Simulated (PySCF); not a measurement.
# How long does PBE0 take for C4H13GaO?

C4H13GaO (SMILES C[CH2][GaH2-][O+](C)C) has 19 atoms, and is taken here as neutral and with spin multiplicity 1. A TDDFT calculation at the PBE0/def2-SVPD level (245 basis functions) needed 62 s in PySCF, on 1 thread of an Intel Xeon at 2.7 GHz. Every run below took under five minutes.

Neighbour distances include: Ga–O 2.15 Å, Ga–C 2.04 Å, C–O 1.41 Å, C–C 1.54 Å. TDDFT calculations with polarisability, run with PySCF 2.14.0 (with in-house routines). Settings: def2-SVPD (245 functions); density fitting. Each run used 1 thread of an Intel Xeon at 2.7 GHz.

| Method | Lowest singlet excitation (eV) | HOMO–LUMO gap (eV) | Wall time | Notes |
| --- | --- | --- | --- | --- |
| PW91 | 5.05 | 5.00 | 1.7 min | 3 singlets and 5 triplets |
| PBE0 | 5.81 | 7.03 | 62 s | 6 singlets and 2 triplets |
| ωB97X-D | 6.23 | 10.65 | 63 s | 1 singlet; continuum solvent, acetonitrile |

No ratio to PW91 is drawn for PBE0 or ωB97X-D, since the runs differ in settings.

Each time is the wall time of a single run on a host shared with other jobs, which makes it rough. The results hold for the settings shown, and need not be converged.
